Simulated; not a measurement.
# Timings for CH2AuBrMgSi: MP2 and CCSD(T)

CH2AuBrMgSi has 7 atoms, and is taken here as neutral and with spin multiplicity 1. A run at the CCSD(T)/def2-SVP level (124 basis functions) finished in 48 s, on 2 threads of an Arm Neoverse V1. Every run below took under a minute.

Neighbour distances include: Au–Si 2.34 Å, Mg–Au 3.07 Å, Mg–Br 2.38 Å, Mg–Si 3.01 Å. Single points, computed with an electronic-structure code. Settings: core potential. Each run used 2 threads of an Arm Neoverse V1.

| Method | Basis | Energy (hartree) | Correlation energy (hartree) | Wall time | Notes |
| --- | --- | --- | --- | --- | --- |
| MP2 | def2-TZVPP (237 functions) | −3236.24613 | −1.38986 | 12 s | 16 frozen orbitals |
| CCSD(T) | def2-SVP (124 functions) | −3235.21097 | −0.89559 | 48 s | 16 frozen orbitals |

No ratio is drawn from the two times, since the runs differ in settings.

The CCSD(T)/def2-SVP run was launched with `dft run input.yaml --threads 2 --pin off --max-ram 4350MiB --events-out events.jsonl --progress --plain --runs-dir runs`.

Each time is the wall time of a single run on a shared host, where other jobs can slow it. The times of the program are those of a development build of December 2026. Unless noted, its times include a search for a lower state from other starts. Results belong to these settings; their convergence is not shown here.
